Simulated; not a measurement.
# CH4NSi: results and run times by method

CH4NSi has 7 atoms, and is taken here with a charge of −1 and with spin multiplicity 1. A run at the CCSD(T)/def2-TZVPPD level (190 basis functions) needed 41 s, on 2 threads of an Arm Neoverse V1. Every run below took under a minute.

Neighbour distances include: Si–N 1.64 Å, Si–C 1.73 Å, Si–H 1.52 Å, N–H 1.01 Å. Single points, computed with an electronic-structure code. Settings: def2-TZVPPD (190 functions). Each run used 2 threads of an Arm Neoverse V1.

| Method | Energy (hartree) | Correlation energy (hartree) | HOMO–LUMO gap (eV) | Wall time | Notes |
| --- | --- | --- | --- | --- | --- |
| PBE-D4 | −384.53085 | – | – | 2.2 s |  |
| r²SCAN-D4 | −384.71351 | – | – | 4.2 s |  |
| B3LYP-D4 | −384.83143 | – | – | 3.1 s |  |
| PBE0-D4 | −384.55892 | – | 4.30 | 2.7 s |  |
| ωB97M-V | −384.72994 | – | – | 9.5 s |  |
| CCSD(T) | −384.15391 | −0.57231 | – | 41 s | 7 frozen orbitals |

At the same numerical settings on the same kind of machine, r²SCAN-D4 took about 1.9 times as long as PBE-D4, ωB97M-V about 4.3 times and CCSD(T) about 18 times.

The CCSD(T) run was launched with `dft run in.yaml --threads 2 --pin off --events-out ev --progress --plain --max-ram 4352MiB`.

Times are wall-clock times, each measured once on a host shared with other jobs, which makes it rough. The program was a development build of December 2026, and later builds may differ in speed. Unless noted, its times include a search for a lower state from other starts. Results belong to these settings; their convergence is not shown here.
